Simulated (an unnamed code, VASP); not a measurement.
PbClF: results and run times by method

The system is a slab of composition PbClF. A run at the HSE06 level (3 atoms, 6×6×1 k mesh) needed 3.3 min in the unnamed code, on 4 threads of an Arm Neoverse V2.

Cell: 3 atoms, edges of 3.893, 3.893 and 29.488 Å, angles of 90°, 90° and 120°. Single points with forces, stress and bands on a path, run with the unnamed code. Settings: no spin polarisation. Hardware for each run: 4 threads of an Arm Neoverse V2.

Method  Basis        k mesh   Gap (eV)  Largest force (eV/Å)  Wall time
PBE     PAW, 420 eV  12×12×1  3.51      0.185                 6.5 s
r²SCAN  PAW, 500 eV  12×12×1  3.83      0.004                 11 s
HF      PAW, 420 eV  6×6×1    10.45     0.270                 2.5 min
HSE06   PAW, 420 eV  6×6×1    4.48      0.056                 3.3 min
PBE0    PAW, 420 eV  6×6×1    5.19      0.059                 2.1 min

With matching settings and hardware, PBE0 took about 0.85 times as long as HF. A ratio under one can come from fewer iterations or a quieter host.

The cell is the same as above. Single points with forces and stress, run with VASP 6.6.1. Settings: no spin polarisation. Each one ran with 1 MPI rank on an Intel Xeon.

Method  Basis                      k mesh   Gap (eV)  Largest force (eV/Å)  Notes
PBE     PAW (Cl, F, Pb_d), 520 eV  12×12×1  3.51      0.190
r²SCAN  PAW (Cl, F, Pb_d), 580 eV  12×12×1  3.83      0.018                 also fields on a grid
HSE06   PAW (Cl, F, Pb_d), 520 eV  6×6×1    4.48      0.056

Another structure of this composition, at the start: 3 atoms, edges of 4.133, 4.133 and 29.093 Å, angles of 90°, 90° and 120°. Relaxations of the atoms and part of the cell, computed with the unnamed code. Settings: a 6×6×1 k mesh; no spin polarisation. Hardware for each run: 4 threads of an Arm Neoverse V2.

Method  Basis        Gap (eV)  Wall time
PBEsol  PAW, 420 eV  3.42      7.8 s
r²SCAN  PAW, 500 eV  3.92      23 s

No ratio is drawn from the two times, since the runs differ in settings.

Another structure of this composition, at the start: 3 atoms, edges of 4.097, 4.097 and 29.093 Å, angles of 90°, 90° and 120°. Relaxation of the atoms and part of the cell, run with the unnamed code. Further output: fields on a grid. Settings: plane waves to 420 eV with PAW; a 6×6×1 k mesh; no spin polarisation. HSE06 took 8.4 min on 4 threads of an Arm Neoverse V2. Result: gap 4.53 eV.

The HSE06 (unnamed code, single point) run was launched with:
    dft run input.yaml --threads 4 --pin off --max-ram 5529MiB --backend cpu --events-out ev --progress --plain --runs-dir out

Each time is the wall time of a single run on a host shared with other jobs, which makes it rough. The times of the unnamed code are those of a development build of December 2026. Gaps lie between the cell's highest filled and lowest empty level on the k mesh. The results hold for the settings shown, and need not be converged.
